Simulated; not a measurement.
The cost of calculations on CH2SSi2

CH2SSi2 (SMILES [SiH]C=[Si]=S) has 6 atoms, and is taken here as neutral and with spin multiplicity 1. A run at the r²SCAN-D4/def2-SVP level (78 basis functions) needed 1.2 s, on 2 threads of an Arm Neoverse V1. Every run below took under ten seconds.

Neighbour distances: Si–S 1.99 Å, Si–C 1.76 to 1.89 Å, Si–H 1.51 Å, C–H 1.09 Å. Single points, run with an electronic-structure code. Each run used 2 threads of an Arm Neoverse V1.

Method     Basis                    Energy (hartree)  Wall time  Notes
r²SCAN-D4  def2-SVP (78 functions)  −1015.97387       1.2 s      no search from other starts
HF         STO-3G (34 functions)    −1002.76242       0.16 s

No cost ratio is given, since the runs differ in settings.

The r²SCAN-D4/def2-SVP run was launched with:
    dft run input.yaml --threads 2 --pin off --max-ram 4350MiB --events-out events.jsonl --progress --plain --runs-dir runs

Times are wall-clock times, each measured once on a shared host, where other jobs can slow it. The program was a development build of December 2026, and later builds may differ in speed. Unless noted, its times include a search for a lower state from other starts. Results belong to these settings; their convergence is not shown here.
